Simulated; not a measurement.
# Timings for GaAlSi2H3Cl: HF and r²SCAN

GaAlSi2H3Cl has 8 atoms, and is taken here as neutral and with spin multiplicity 1. A run at the r²SCAN-D4/def2-SVP level (119 basis functions) took 3.0 s, on 2 threads of an Intel Xeon Platinum 8259CL (Cascade Lake).

Neighbour distances include: Ga–Si 2.69 Å, Al–Cl 2.03 Å, Si–Si 2.28 Å, Al–Si 2.45 to 2.57 Å. No bond of normal length joins GaAlSi2H2Cl and H, which come within 1.99 Å. Single points, computed with an electronic-structure code. Hardware for each run: 2 threads of an Intel Xeon Platinum 8259CL (Cascade Lake).
- r²SCAN-D4 (def2-SVP, 119 functions; no search from other starts): 3.0 s; energy −3207.48002 hartree, HOMO–LUMO gap 1.39 eV
- HF (STO-3G, 57 functions): 3.9 s; energy −3167.22380 hartree

No ratio is drawn from the two times, since the runs differ in settings.

The r²SCAN-D4/def2-SVP run was launched with `dft run input.yaml --threads 2 --pin off --max-ram 4350MiB --events-out events.jsonl --progress --plain --runs-dir runs`.

Times are wall-clock times, each measured once on a shared host, where other jobs can slow it. The times of the program are those of a development build of December 2026. Unless noted, its times include a search for a lower state from other starts. Results belong to these settings; their convergence is not shown here.
